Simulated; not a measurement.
# CH8F2OSi2: results and run times by method

CH8F2OSi2 has 14 atoms, and is taken here as neutral and with spin multiplicity 1. A run at the CCSD(T)/def2-TZVPP level (320 basis functions) took 3.4 s, on one NVIDIA H100 GPU and 4 threads of an AMD EPYC 7R13 (Zen 3).

Neighbour distances include: Si–F 1.59 to 1.62 Å, Si–O 1.80 Å, Si–C 1.85 Å, Si–H 1.50 Å. No bond of normal length joins CH5F2OSi and SiH3, which come within 2.10 Å. The geometry comes from a search for a transition state. Single points, computed with an electronic-structure code.

| Method | Basis | Energy (hartree) | Correlation energy (hartree) | HOMO–LUMO gap (eV) | Wall time | Hardware | Notes |
| --- | --- | --- | --- | --- | --- | --- | --- |
| LDA | def2-TZVPP (320 functions) | −892.53803 | – | – | 1.4 s | 1 × NVIDIA H100 + 4 threads, AMD EPYC 7R13 (Zen 3) |  |
| PBE-D4 | def2-TZVPP (320 functions) | −896.44620 | – | – | 1.2 s | 1 × NVIDIA H100 + 4 threads, AMD EPYC 7R13 (Zen 3) |  |
| B97M-V | def2-TZVPP (320 functions) | −896.82592 | – | – | 1.6 s | 1 × NVIDIA H100 + 4 threads, AMD EPYC 7R13 (Zen 3) |  |
| r²SCAN-D4 | def2-TZVPP (320 functions) | −896.87727 | – | – | 1.4 s | 1 × NVIDIA H100 + 4 threads, AMD EPYC 7R13 (Zen 3) |  |
| HF | STO-3G (46 functions) | −883.10039 | – | – | 0.20 s | 4 threads, AMD EPYC 7R13 (Zen 3) |  |
| B3LYP-D4 | def2-TZVPP (320 functions) | −897.13257 | – | – | 1.5 s | 1 × NVIDIA H100 + 4 threads, AMD EPYC 7R13 (Zen 3) |  |
| PBE0-D4 | def2-TZVPP (320 functions) | −896.50884 | – | 6.07 | 1.4 s | 1 × NVIDIA H100 + 4 threads, AMD EPYC 7R13 (Zen 3) |  |
| ωB97M-V | def2-TZVPP (320 functions) | −896.91911 | – | – | 1.7 s | 1 × NVIDIA H100 + 4 threads, AMD EPYC 7R13 (Zen 3) |  |
| PBE-QIDH | def2-TZVPP (320 functions) | −896.29353 | – | – | 1.7 s | 1 × NVIDIA H100 + 4 threads, AMD EPYC 7R13 (Zen 3) | 14 frozen orbitals |
| MP2 | def2-QZVPP (608 functions) | −895.70627 | −1.30897 | – | 2.6 s | 1 × NVIDIA H100 + 4 threads, AMD EPYC 7R13 (Zen 3) | 14 frozen orbitals |
| RPA@PBE | def2-TZVPP (320 functions) | −896.22214 | −1.94288 | – | 2.0 s | 1 × NVIDIA H100 + 4 threads, AMD EPYC 7R13 (Zen 3) | 14 frozen orbitals |
| CCSD(T) | def2-TZVPP (320 functions) | −895.65915 | −1.29548 | – | 3.4 s | 1 × NVIDIA H100 + 4 threads, AMD EPYC 7R13 (Zen 3) | 14 frozen orbitals |

No ratio to PBE-D4/def2-TZVPP is drawn for the higher levels, because of different settings or a GPU on a shared host.

The CCSD(T)/def2-TZVPP run was launched with `dft run in.yaml --threads 4 --pin off --events-out ev --progress --plain --max-ram 41984MiB --backend cuda --devices 0, --max-vram 37GiB`.

Each time is the wall time of a single run on a host shared with other jobs, which makes it rough. Other jobs may have used the GPU too. The program was a development build of December 2026, and later builds may differ in speed. Unless noted, its times include a search for a lower state from other starts. Results belong to these settings; their convergence is not shown here.
